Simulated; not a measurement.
K2HgSnTe4: results and run times by method

The system is a crystal of composition K2HgSnTe4. A run at the HSE06 level (8 atoms, 4×4×4 k mesh) needed 5.4 min, on 4 threads of an Arm Neoverse V2. Every run below took under ten minutes.

Cell: 8 atoms, space group I-42m, edges of 7.188 Å, angles of 105.5°, 105.5° and 117.9°, 35.16 Å³ per atom. Single points with forces, stress and bands on a path, computed with an electronic-structure code. Settings: a 4×4×4 k mesh; no spin polarisation. Hardware for each run: 4 threads of an Arm Neoverse V2.

Method  Basis        Gap (eV)  Pressure (GPa)  Largest force (eV/Å)  Wall time  Notes
PBE     PAW, 420 eV  0.53      0.9             0.201                 23 s       also fields on a grid
r²SCAN  PAW, 500 eV  0.77      0.0             0.001                 16 s
HSE06   PAW, 420 eV  1.19      −0.2            0.141                 5.4 min
PBE0    PAW, 420 eV  1.82      −0.3            0.164                 5.7 min

No ratio to PBE is drawn for r²SCAN, HSE06 or PBE0, since the runs differ in settings. From PBE to HSE06 the gap goes from 0.53 to 1.19 eV.

Starting cell: 8 atoms, space group I-42m, edges of 7.254 Å, angles of 105.4°, 105.4° and 118°, 36.11 Å³ per atom. Relaxation of cell and atoms, computed with an electronic-structure code. Further output: fields on a grid. Settings: plane waves to 500 eV with PAW; a 4×4×4 k mesh; no spin polarisation. r²SCAN took 54 s on 4 threads of an Arm Neoverse V2. Result: relaxed volume 35.16 Å³/atom, gap 0.77 eV.

The HSE06 run was launched with:
    dft run input.yaml --threads 4 --pin off --max-ram 5529MiB --backend cpu --events-out ev --progress --plain --runs-dir out

Times are wall-clock times, each measured once on a host shared with other jobs, which makes it rough. The program was a development build of December 2026, and later builds may differ in speed. Gaps are read on the k mesh, which can miss the band edges. Results belong to these settings; their convergence is not shown here.
